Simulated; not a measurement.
# What PBE and PBE0 cost for C3H5O

C3H5O has 9 atoms, and is taken here as neutral and with spin multiplicity 2. A geometry optimisation at the PBE0-D4/def2-SVP level (81 basis functions) needed 20 s, on 2 threads of an AMD EPYC 9R45 (Zen 5). Every run below took under a minute.

Neighbour distances at the start: C–O 1.35 Å, C–C 1.21 Å, C–H 1.08 to 1.12 Å. No bond of normal length joins C2H2 and CH3O, which come within 2.26 Å. Geometry optimisation, run with an electronic-structure code. Settings: def2-SVP (81 functions); unrestricted. PBE0-D4 took 20 s on 2 threads of an AMD EPYC 9R45 (Zen 5). Result: energy −192.01008 hartree, dipole 2.29 D.

Neighbour distances at the start: C–O 1.35 Å, C–C 1.22 Å, C–H 1.08 to 1.13 Å. No bond of normal length joins C2H2 and CH3O, which come within 2.27 Å. Geometry optimisation, run with an electronic-structure code. Settings: def2-SVP (81 functions); unrestricted. PBE-D4 took 11 s on 2 threads of an Arm Neoverse V1. Result: energy −191.99734 hartree, dipole 2.42 D.

The PBE0-D4 run was launched with `dft run input.yaml --threads 2 --pin off --max-ram 3072MiB --backend cpu --events-out ev --progress --plain --runs-dir out`.

Times are wall-clock times, each measured once on a shared host, where other jobs can slow it. The times of the program are those of a development build of December 2026. Unless noted, its times include a search for a lower state from other starts. The results hold for the settings shown, and need not be converged.
